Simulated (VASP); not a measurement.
# B: results and run times by method

The system is a crystal of composition B. A run at the HSE06 level (2 atoms, 6×6×4 k mesh) needed 2.0 min in VASP, with 1 MPI rank on an Intel Xeon. Every run below took under ten minutes.

Starting cell: 4 atoms, space group P6_3/mmc, edges of 2.709, 2.709 and 4.470 Å, angles of 90°, 90° and 120°, 7.10 Å³ per atom. Relaxations of cell and atoms, run with VASP 6.6.1. Settings: a 9×9×4 k mesh; no spin polarisation.

| Method | Basis | Relaxed volume (Å³/atom) | Gap (eV) | Wall time | Hardware |
| --- | --- | --- | --- | --- | --- |
| PBE | PAW (B), 600 eV | 7.60 | none | 33 s | 1 MPI rank, Intel Xeon 6975P-C (Granite Rapids) |
| PBEsol | PAW (B), 600 eV | 7.50 | none | 69 s | 1 MPI rank, Intel Xeon Platinum 8488C (Sapphire Rapids) |
| r²SCAN | PAW (B), 550 eV | 7.59 | none | 6.4 min | 1 MPI rank, Intel Xeon |

No ratio to PBE is drawn for r²SCAN, since the runs differ in hardware and settings. The time of r²SCAN includes a first relaxation with PBE, which took 47 s.

Another cell: 2 atoms, space group P6_3/mmc, edges of 2.220, 2.220 and 3.485 Å, angles of 90°, 90° and 60°, 7.44 Å³ per atom. Single points with forces and stress, computed with VASP 6.6.1. Settings: no spin polarisation.

| Method | Basis | k mesh | Gap (eV) | Pressure (GPa) | Wall time | Hardware | Notes |
| --- | --- | --- | --- | --- | --- | --- | --- |
| PBE | PAW (B), 520 eV | 17×17×10 | none | −34.0 | 33 s | 1 MPI rank, Intel Xeon 6975P-C (Granite Rapids) | also fields on a grid |
| HSE06 | PAW (B), 420 eV | 6×6×4 | none | −33.1 | 2.0 min | 1 MPI rank, Intel Xeon |  |

No cost ratio is given, since the runs differ in hardware and settings. The time of HSE06 includes a first step with PBE, which took 2.8 s.

Each step of the HSE06 run was launched with `mpirun -np 1 vasp_std > vasp.out`.

Each time is the wall time of a single run on a shared host, where other jobs can slow it. The 6×6×4 mesh is coarse, and a denser one would cost more. Results belong to these settings; their convergence is not shown here.
